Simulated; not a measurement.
# Timings for Li3Ca: PBE and r²SCAN

The system is a crystal of composition Li3Ca. A relaxation of cell and atoms at the r²SCAN level (4 atoms, 8×8×8 k mesh) took 24 s, on 2 threads of an Intel Xeon at 2.5 GHz (Skylake/Cascade Lake).

Starting cell: 4 atoms, space group Fm-3m, edges of 5.327 Å, angles of 60°, 26.72 Å³ per atom. Relaxations of cell and atoms, computed with an electronic-structure code. Settings: no spin polarisation.

| Method | Basis | k mesh | Relaxed volume (Å³/atom) | Gap (eV) | Wall time | Hardware | Notes |
| --- | --- | --- | --- | --- | --- | --- | --- |
| PBE | PAW, 420 eV | 10×10×10 | 26.29 | none | 14 s | 1 thread, Intel Xeon Platinum 8375C (Ice Lake) |  |
| r²SCAN | PAW, 500 eV | 8×8×8 | 26.94 | none | 24 s | 2 threads, Intel Xeon at 2.5 GHz (Skylake/Cascade Lake) | also fields on a grid |

No ratio is drawn from the two times, since the runs differ in hardware and settings.

The r²SCAN run was launched with `dft run input.yaml --threads 2 --pin off --max-ram 5120MiB --backend cpu --events-out ev --progress --plain --runs-dir out`.

Each time is the wall time of a single run on a host shared with other jobs, which makes it rough. The program was a development build of December 2026, and later builds may differ in speed. Results belong to these settings; their convergence is not shown here.
